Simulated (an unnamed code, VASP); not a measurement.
# TlAlO2: results and run times by method

The system is a crystal of composition TlAlO2. A run at the HSE06 level (8 atoms, 4×4×4 k mesh) needed 75 s in the unnamed code, on one NVIDIA H100 GPU and 2 threads of an AMD EPYC 7R13 (Zen 3).

Cell: 8 atoms, space group I4_1/amd, edges of 5.837 Å, angles of 128.2°, 128.2° and 76.3°, 14.92 Å³ per atom. Single points with forces, stress and bands on a path, run with the unnamed code. Settings: no spin polarisation.
- PBE (plane waves to 420 eV with PAW; 8×8×8 mesh): 7.2 s on 2 threads of an AMD EPYC 7R13 (Zen 3); gap 1.41 eV, pressure 3.3 GPa, largest force 0.327 eV/Å
- r²SCAN (plane waves to 500 eV with PAW; 8×8×8 mesh; also fields on a grid): 12 s on 2 threads of an AMD EPYC 7R13 (Zen 3); gap 1.78 eV, pressure 0.0 GPa, largest force 0.001 eV/Å
- HSE06 (plane waves to 420 eV with PAW; 4×4×4 mesh): 75 s on one NVIDIA H100 GPU and 2 threads of an AMD EPYC 7R13 (Zen 3); gap 2.42 eV, pressure 0.0 GPa, largest force 0.140 eV/Å
- PBE0 (plane waves to 420 eV with PAW; 4×4×4 mesh): 78 s on one NVIDIA H100 GPU and 2 threads of an AMD EPYC 7R13 (Zen 3); gap 3.09 eV, pressure −0.1 GPa, largest force 0.151 eV/Å

No ratio to PBE is drawn for r²SCAN, HSE06 or PBE0, since the runs differ in hardware or settings.

Starting cell: 8 atoms, space group I4_1/amd, edges of 5.813 Å, angles of 129°, 129° and 75.1°, 14.45 Å³ per atom. Relaxation of cell and atoms, run with VASP 6.6.1. Settings: plane waves to 660 eV with PAW (Al, O, Tl_d); a 6×6×6 k mesh; no spin polarisation. r²SCAN+rVV10 result: relaxed volume 14.59 Å³/atom, gap 1.71 eV.

r²SCAN+rVV10 includes a first relaxation with PBE.

Each step of the r²SCAN+rVV10 run was launched with `mpirun -np 1 vasp_std > vasp.out`.

Each time is the wall time of a single run on a host shared with other jobs, which makes it rough. Other jobs may have used the GPU too. The times of the unnamed code are those of a development build of December 2026. Gaps are read on the k mesh, which can miss the band edges. The results hold for the settings shown, and need not be converged.
